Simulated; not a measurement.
CrHOCl5 at 8 levels of theory: results, times and hardware

CrHOCl5 has 8 atoms, and is taken here with a charge of −4 and with spin multiplicity 5, which need not be its ground state. A run at the RPA@PBE/def2-SVPD level (200 basis functions) finished in 18 s, on 4 threads of an Arm Neoverse N1, building on an earlier run. Every run below took under five minutes.

Neighbour distances: Cr–Cl 2.45 to 2.50 Å, Cr–O 1.92 Å, O–H 0.98 Å. No bond of normal length joins CrHOCl3, Cl and Cl, which come within 20.68 Å. Single points, run with an electronic-structure code. Settings: unrestricted; no search from other starts. Each run used 4 threads of an Arm Neoverse N1.

Method     Basis                       Energy (hartree)  Correlation energy (hartree)  Wall time  Notes
PBE-D4     def2-SVPD (200 functions)   −3419.44565       –                             8.5 s      started from an earlier run
r²SCAN-D4  def2-TZVPD (327 functions)  −3421.46031       –                             36 s       started from an earlier run; also forces
HF         6-31G (103 functions)       −3416.23170       –                             5.5 s
B3LYP-D4   6-31G (103 functions)       −3421.37916       –                             8.5 s
PBE0-D4    def2-SVPD (200 functions)   −3419.65390       –                             16 s       started from an earlier run
B2PLYP     def2-TZVPD (327 functions)  −3420.77142       –                             68 s       31 frozen orbitals; started from an earlier run
MP2        def2-SVPD (200 functions)   −3416.85214       −1.22341                      19 s       31 frozen orbitals; started from an earlier run
RPA@PBE    def2-SVPD (200 functions)   −3417.47500       −1.96557                      18 s       31 frozen orbitals; started from an earlier run

At the same numerical settings on the same kind of machine, B3LYP-D4/6-31G took about 1.5 times as long as HF/6-31G. No ratio to HF/6-31G is drawn for the other higher levels, since the runs differ in settings. The highest filled level lies above zero in at least one run, where the extra charge is then held only by the finite basis.

The RPA@PBE/def2-SVPD run was launched with:
    dft run in.yaml --threads 4 --pin off --events-out ev --progress --plain --max-ram 8704MiB

Each time is the wall time of a single run on a host shared with other jobs, which makes it rough. The times of the program are those of a development build of December 2026. The results hold for the settings shown, and need not be converged.
